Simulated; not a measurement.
# How long does CCSDT(Q) take for ZrSiH3?

ZrSiH3 has 5 atoms, and is taken here with a charge of +1 and with spin multiplicity 3, which need not be its ground state. A run at the CCSDT(Q)/def2-SVP level (64 basis functions) finished in 4.0 min, on 1 thread of an Arm Neoverse V2. Every run below took under five minutes.

Neighbour distances: Zr–Si 2.70 Å, Si–H 1.50 Å. Single points, run with an electronic-structure code. Settings: def2-SVP (64 functions); core potential. Hardware for each run: 1 thread of an Arm Neoverse V2.

| Method | Energy (hartree) | Correlation energy (hartree) | Wall time | Notes |
| --- | --- | --- | --- | --- |
| PBE | −337.70452 | – | 77 s | unrestricted |
| r²SCAN | −337.84741 | – | 3.8 min | unrestricted |
| HF | −336.79969 | – | 11 s | unrestricted |
| B3LYP | −337.89536 | – | 45 s | unrestricted |
| PBE0 | −337.71869 | – | 39 s | unrestricted |
| ωB97M-V | −337.73549 | – | 84 s | unrestricted |
| B2PLYP | −337.56302 | – | 98 s | 9 frozen orbitals; unrestricted |
| RPA@PBE | −337.08741 | −0.31879 | 2.1 min | 9 frozen orbitals; unrestricted |
| SC-NEVPT2(10,10) | −336.93074 | – | 94 s | frozen core; restricted open-shell |
| CCSD(T) | −336.96872 | −0.16903 | 1.9 min | 9 frozen orbitals; unrestricted |
| CCSDT(Q) | −336.97020 | −0.17051 | 4.0 min | 9 frozen orbitals; unrestricted |

No ratio to PBE is drawn for the higher levels, because of different settings or searches for a lower state. CCSDT(Q) lies 1.48 millihartree below CCSD(T).

The CCSDT(Q) run was launched with `dft run in.yaml --threads 1 --pin off --events-out ev --progress --plain --max-ram 2393MiB`.

Each time is the wall time of a single run on a host shared with other jobs, which makes it rough. The times of the program are those of a development build of December 2026. Unless noted, its times include a search for a lower state from other starts. The results hold for the settings shown, and need not be converged.
